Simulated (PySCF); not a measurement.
# What PW91 and PBE0 cost for C6H10FN

C6H10FN (SMILES [H]N=C1CC(F)C1CC) has 18 atoms, and is taken here as neutral and with spin multiplicity 1. A TDDFT calculation at the PBE0/def2-SVPD level (243 basis functions) took 57 s in PySCF, on 1 thread of an Arm Neoverse V1. Every run below took under a minute.

Neighbour distances include: C–F 1.37 Å, C–N 1.25 Å, C–C 1.50 to 1.54 Å, N–H 1.02 Å. TDDFT calculations with polarisability, computed with PySCF 2.14.0 (with in-house routines). Settings: density fitting. Each run used 1 thread of an Arm Neoverse V1.
- PW91 (def2-SVPD, 243 functions; 6 singlets and 5 triplets): 58 s; lowest singlet excitation 4.66 eV, HOMO–LUMO gap 4.38 eV
- BHandHLYP (cc-pVDZ, 162 functions; 6 singlets): 28 s; lowest singlet excitation 5.37 eV, HOMO–LUMO gap 9.62 eV
- PBE0 (def2-SVPD, 243 functions; 6 singlets and 2 triplets; also fields on a grid): 57 s; lowest singlet excitation 5.00 eV, HOMO–LUMO gap 6.89 eV

No ratio to PW91/def2-SVPD is drawn for BHandHLYP/cc-pVDZ or PBE0/def2-SVPD, since the runs differ in settings.

Each time is the wall time of a single run on a shared host, where other jobs can slow it. Results belong to these settings; their convergence is not shown here.
